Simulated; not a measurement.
# The cost of calculations on SnSi11O24

The system is a supercell of composition SnSi11O24 with a charge of +1 per cell. A run at the HSE06 level (36 atoms, 1×1×1 shifted k mesh) took 79 s, on 8 threads of an AMD EPYC 7R43 (Zen 3), building on an earlier run. Every run below took under five minutes.

Cell: 36 atoms, edges of 7.454, 7.454 and 10.042 Å, angles of 70.3°, 70.3° and 71.4°, 13.36 Å³ per atom. Single points with forces, computed with an electronic-structure code. Settings: a 1×1×1 shifted k mesh; spin-polarised; total moment held. Each one ran with 8 threads of an AMD EPYC 7R43 (Zen 3).
- LDA (plane waves to 420 eV with PAW (an earlier set)): 7.8 s; gap 0.09 eV, largest force 0.429 eV/Å, net moment 1.00 μB
- PBE (plane waves to 550 eV with PAW (an earlier set)): 11 s; gap 0.09 eV, largest force 0.033 eV/Å, net moment 1.00 μB
- r²SCAN (plane waves to 500 eV with PAW (an earlier set)): 14 s; gap 0.10 eV, largest force 0.392 eV/Å, net moment 1.00 μB
- HSE06 (plane waves to 420 eV with PAW (an earlier set); started from an earlier run; also populations, field gradients and analysis of states): 79 s; gap 0.45 eV, largest force 0.507 eV/Å, net moment 1.00 μB

No ratio to PBE is drawn for r²SCAN or HSE06, since the runs differ in settings. From LDA to HSE06 the gap goes from 0.09 to 0.45 eV. At one k point in this cell, the results of HSE06 may be off.

The HSE06 run was launched with `dft run input.yaml --threads 8 --pin off --max-ram 19783MiB --backend cpu --events-out ev --progress --plain --runs-dir out`.

Times are wall-clock times, each measured once on a shared host, where other jobs can slow it. The times of the program are those of a development build of December 2026. With spin, its times can include a search for a lower state. Gaps lie between the cell's highest filled and lowest empty level on the k mesh. The 1×1×1 mesh is coarse, and a denser one would cost more. Results belong to these settings; their convergence is not shown here.
